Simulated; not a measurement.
# SiNH3SF2 at 11 levels of theory: results, times and hardware

SiNH3SF2 (SMILES N[Si](F)(F)S) has 8 atoms, and is taken here as neutral and with spin multiplicity 1. A run at the CCSD(T)/def2-TZVPP level (219 basis functions) needed 82 s, on 4 threads of an Arm Neoverse V1. Every run below took under five minutes.

Neighbour distances include: Si–S 2.10 Å, Si–F 1.59 Å, Si–N 1.68 Å, S–H 1.34 Å. Single points, computed with an electronic-structure code. Each one ran with 4 threads of an Arm Neoverse V1.

| Method | Basis | Energy (hartree) | Correlation energy (hartree) | HOMO–LUMO gap (eV) | Dipole (D) | Wall time | Notes |
| --- | --- | --- | --- | --- | --- | --- | --- |
| LDA | def2-TZVPP (219 functions) | −940.03604 | – | 6.08 | – | 1.0 s |  |
| revPBE-D4 | def2-TZVPP (219 functions) | −944.07255 | – | 6.12 | – | 1.6 s |  |
| B97M-V | def2-TZVPP (219 functions) | −944.02855 | – | 6.70 | – | 6.5 s |  |
| r²SCAN-D4 | def2-TZVPP (219 functions) | −944.12430 | – | 6.78 | 1.92 | 3.7 s | also forces |
| HSE06-D4 | def2-TZVPP (219 functions) | −943.74955 | – | 7.54 | – | 2.5 s |  |
| LC-ωPBE | def2-TZVPP (219 functions) | −943.93908 | – | 13.37 | – | 1.9 s |  |
| PBE0-D4 | def2-TZVPP (219 functions) | −943.77453 | – | 8.32 | – | 2.2 s |  |
| B2PLYP | def2-TZVPP (219 functions) | −943.89436 | – | – | – | 3.8 s | 13 frozen orbitals |
| MP2 | def2-QZVPP (401 functions) | −943.02777 | −1.09172 | – | – | 13 s | 13 frozen orbitals |
| RPA@PBE | def2-TZVPP (219 functions) | −943.39808 | −1.55918 | – | – | 3.4 s | 13 frozen orbitals |
| CCSD(T) | def2-TZVPP (219 functions) | −942.96721 | −1.06455 | – | – | 82 s | 13 frozen orbitals |

At the same numerical settings on the same kind of machine, B2PLYP/def2-TZVPP took about 3.8 times as long as LDA/def2-TZVPP, RPA@PBE/def2-TZVPP about 3.4 times and CCSD(T)/def2-TZVPP about 82 times. No ratio to LDA/def2-TZVPP is drawn for r²SCAN-D4/def2-TZVPP or MP2/def2-QZVPP, since the runs differ in settings.

The CCSD(T)/def2-TZVPP run was launched with `dft run in.yaml --threads 4 --pin off --events-out ev --progress --plain --max-ram 10444MiB`.

Times are wall-clock times, each measured once on a host shared with other jobs, which makes it rough. The times of the program are those of a development build of December 2026. Unless noted, its times include a search for a lower state from other starts. Results belong to these settings; their convergence is not shown here.
